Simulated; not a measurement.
# Mg3H4: results and run times by method

Mg3H4 has 7 atoms, and is taken here as neutral and with spin multiplicity 1. A run at the CCSD(T)/def2-TZVPP level (152 basis functions) needed 30 s, on 4 threads of an Arm Neoverse V2, building on an earlier run. Every run below took under a minute.

Neighbour distances: Mg–Mg 2.63 to 3.25 Å, Mg–H 1.72 to 2.02 Å. Single points, run with an electronic-structure code. Settings: no search from other starts; started from an earlier run. Hardware for each run: 4 threads of an Arm Neoverse V2.
- LDA (def2-TZVP, 120 functions): 0.50 s; energy −599.69182 hartree, HOMO–LUMO gap 1.92 eV
- PBE-D4 (def2-TZVP, 120 functions; also forces): 0.85 s; energy −602.20185 hartree, HOMO–LUMO gap 1.90 eV, dipole 3.78 D
- r²SCAN-D4 (def2-TZVP, 120 functions): 1.6 s; energy −602.49488 hartree, HOMO–LUMO gap 2.07 eV
- HSE06-D4 (def2-TZVP, 120 functions): 1.1 s; energy −602.24264 hartree, HOMO–LUMO gap 2.34 eV
- PBE0-D4 (def2-TZVP, 120 functions): 0.90 s; energy −602.26010 hartree, HOMO–LUMO gap 3.03 eV
- CCSD(T) (def2-TZVPP, 152 functions; 3 frozen orbitals): 30 s; energy −601.79119 hartree, correlation energy −0.70662 hartree

No ratio to PBE-D4/def2-TZVP is drawn for the higher levels, since the runs differ in settings.

The CCSD(T)/def2-TZVPP run was launched with `dft run in.yaml --threads 4 --pin off --events-out ev --progress --plain --max-ram 3916MiB`.

Times are wall-clock times, each measured once on a shared host, where other jobs can slow it. The times of the program are those of a development build of December 2026. The results hold for the settings shown, and need not be converged.
